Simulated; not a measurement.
# The cost of calculations on BSiNH4S

BSiNH4S (SMILES NB1[SiH2]S1) has 8 atoms, and is taken here as neutral and with spin multiplicity 1. A run at the CCSD(T)/def2-TZVPP level (202 basis functions) took 60 s, on 2 threads of an Arm Neoverse V2. Every run below took under five minutes.

Neighbour distances include: Si–S 2.16 Å, B–S 1.81 Å, B–Si 1.93 Å, B–N 1.38 Å. Single points, run with an electronic-structure code. Settings: def2-TZVPP (202 functions). Each run used 2 threads of an Arm Neoverse V2.

| Method | Energy (hartree) | Correlation energy (hartree) | HOMO–LUMO gap (eV) | Wall time | Notes |
| --- | --- | --- | --- | --- | --- |
| PBE-D4 | −769.39067 | – | – | 2.5 s |  |
| r²SCAN-D4 | −769.71376 | – | – | 5.5 s |  |
| B3LYP-D4 | −769.86492 | – | – | 3.0 s |  |
| PBE0-D4 | −769.45862 | – | 6.58 | 3.5 s |  |
| ωB97M-V | −769.73252 | – | – | 11 s |  |
| CCSD(T) | −768.71182 | −0.67106 | – | 60 s | 12 frozen orbitals |

At the same numerical settings on the same kind of machine, r²SCAN-D4 took about 2.2 times as long as PBE-D4, ωB97M-V about 4.3 times and CCSD(T) about 24 times.

The CCSD(T) run was launched with `dft run in.yaml --threads 2 --pin off --events-out ev --progress --plain --max-ram 4352MiB`.

Each time is the wall time of a single run on a shared host, where other jobs can slow it. The program was a development build of December 2026, and later builds may differ in speed. Unless noted, its times include a search for a lower state from other starts. Results belong to these settings; their convergence is not shown here.
